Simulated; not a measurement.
# C3H5Al: results and run times by method

C3H5Al has 9 atoms, and is taken here as neutral and with spin multiplicity 1. A run at the CCSD(T)/def2-TZVPP level (205 basis functions) took 54 s, on 2 threads of an Arm Neoverse V2.

Neighbour distances: Al–C 2.04 to 2.33 Å, C–C 1.27 to 1.35 Å, Al–H 1.58 Å, C–H 1.08 to 1.09 Å. Single points, run with an electronic-structure code. Settings: def2-TZVPP (205 functions). Each one ran with 2 threads of an Arm Neoverse V2.

| Method | Energy (hartree) | Correlation energy (hartree) | HOMO–LUMO gap (eV) | Wall time | Notes |
| --- | --- | --- | --- | --- | --- |
| PBE-D4 | −359.44021 | – | – | 2.0 s |  |
| r²SCAN-D4 | −359.63607 | – | – | 4.0 s |  |
| B3LYP-D4 | −359.77238 | – | – | 2.3 s |  |
| PBE0-D4 | −359.47397 | – | 6.83 | 2.6 s |  |
| ωB97M-V | −359.65612 | – | – | 9.0 s |  |
| CCSD(T) | −359.03069 | −0.62510 | – | 54 s | 8 frozen orbitals |

On like hardware and at like settings, r²SCAN-D4 took about 2.0 times as long as PBE-D4, ωB97M-V about 4.4 times and CCSD(T) about 26 times.

The CCSD(T) run was launched with `dft run in.yaml --threads 2 --pin off --events-out ev --progress --plain --max-ram 4352MiB`.

Each time is the wall time of a single run on a shared host, where other jobs can slow it. The program was a development build of December 2026, and later builds may differ in speed. Unless noted, its times include a search for a lower state from other starts. Results belong to these settings; their convergence is not shown here.
